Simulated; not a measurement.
# What PBE and r²SCAN cost for Re2Bi

The system is a crystal of composition Re2Bi. A run at the r²SCAN level (6 atoms, 8×8×4 k mesh) needed 41 s, on 1 thread of an Arm Neoverse V2. Every run below took under five minutes.

Cell: 6 atoms, space group P4/nmm, edges of 4.105, 4.105 and 7.361 Å, angles of 90°, 20.68 Å³ per atom. Single points with forces and stress, computed with an electronic-structure code. Settings: an 8×8×4 k mesh; no spin polarisation. Each one ran with 1 thread of an Arm Neoverse V2.
- PBE (plane waves to 420 eV with PAW; also bands on a path, DOS, Bader charges, populations and fields on a grid): 2.0 min; no gap, pressure 0.0 GPa, largest force 0.001 eV/Å
- r²SCAN (plane waves to 500 eV with PAW): 41 s; no gap, pressure −3.3 GPa, largest force 0.313 eV/Å

No cost ratio is given, since the runs differ in settings.

The r²SCAN run was launched with `dft run input.yaml --threads 1 --pin off --max-ram 2560MiB --backend cpu --events-out ev --progress --plain --runs-dir out`.

Times are wall-clock times, each measured once on a shared host, where other jobs can slow it. The program was a development build of December 2026, and later builds may differ in speed. Results belong to these settings; their convergence is not shown here.
